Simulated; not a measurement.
The cost of calculations on C4H7B2N

C4H7B2N (SMILES Bc1cc[nH]c1B) has 14 atoms, and is taken here as neutral and with spin multiplicity 1. A run at the CCSD(T)/def2-SVP level (133 basis functions) finished in 24 s, on 2 threads of an Intel Xeon Platinum 8259CL (Cascade Lake). Every run below took under a minute.

Neighbour distances include: C–N 1.36 to 1.38 Å, C–C 1.39 to 1.43 Å, B–C 1.52 to 1.53 Å, N–H 1.01 Å. Single points, computed with an electronic-structure code. Each one ran with 2 threads of an Intel Xeon Platinum 8259CL (Cascade Lake).

Method   Basis                       Energy (hartree)  Correlation energy (hartree)  Wall time  Notes
MP2      def2-TZVPP (315 functions)  −260.46830        −1.03790                      16 s       7 frozen orbitals
CCSD(T)  def2-SVP (133 functions)    −260.08923        −0.94149                      24 s       7 frozen orbitals

No cost ratio is given, since the runs differ in settings.

Another geometry was used too. Neighbour distances include: C–N 1.35 to 1.37 Å, C–C 1.37 to 1.42 Å, B–C 1.52 to 1.53 Å, N–H 1.01 Å. Single point, computed with an electronic-structure code. Settings: def2-SVP (133 functions); no search from other starts. r²SCAN-D4 took 2.5 s on 2 threads of an Intel Xeon Platinum 8259CL (Cascade Lake). Result: energy −260.70618 hartree, HOMO–LUMO gap 3.49 eV.

The CCSD(T)/def2-SVP run was launched with:
    dft run input.yaml --threads 2 --pin off --max-ram 5220MiB --events-out events.jsonl --progress --plain --runs-dir runs

Times are wall-clock times, each measured once on a shared host, where other jobs can slow it. The times of the program are those of a development build of December 2026. Unless noted, its times include a search for a lower state from other starts. The results hold for the settings shown, and need not be converged.
